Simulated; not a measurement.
# The cost of calculations on LaGa4

The system is a crystal of composition LaGa4. A run at the r²SCAN level (5 atoms, 4×4×4 k mesh) took 13 s, on 1 thread of an Arm Neoverse V2. Every run below took under a minute.

Starting cell: 5 atoms, space group I4/mmm, edges of 6.218 Å, angles of 137.8°, 137.8° and 61.1°, 21.43 Å³ per atom. Relaxation of cell and atoms, computed with an electronic-structure code. Settings: plane waves to 420 eV with PAW; a 10×10×10 k mesh; no spin polarisation. PBE took 41 s on 8 threads of an Arm Neoverse V1. Result: relaxed volume 21.04 Å³/atom, no gap.

Another cell: 5 atoms, space group I4/mmm, edges of 4.414, 4.414 and 6.659 Å, angles of 70.6°, 70.6° and 90°, 22.92 Å³ per atom. Single point with forces, stress and fields on a grid, computed with an electronic-structure code. Settings: plane waves to 500 eV with PAW; a 4×4×4 k mesh; no spin polarisation. r²SCAN took 13 s on 1 thread of an Arm Neoverse V2. Result: no gap, pressure −6.1 GPa, largest force 0.449 eV/Å.

The r²SCAN run was launched with `dft run input.yaml --threads 1 --pin off --max-ram 2560MiB --backend cpu --events-out ev --progress --plain --runs-dir out`.

Each time is the wall time of a single run on a shared host, where other jobs can slow it. The program was a development build of December 2026, and later builds may differ in speed. The results hold for the settings shown, and need not be converged.
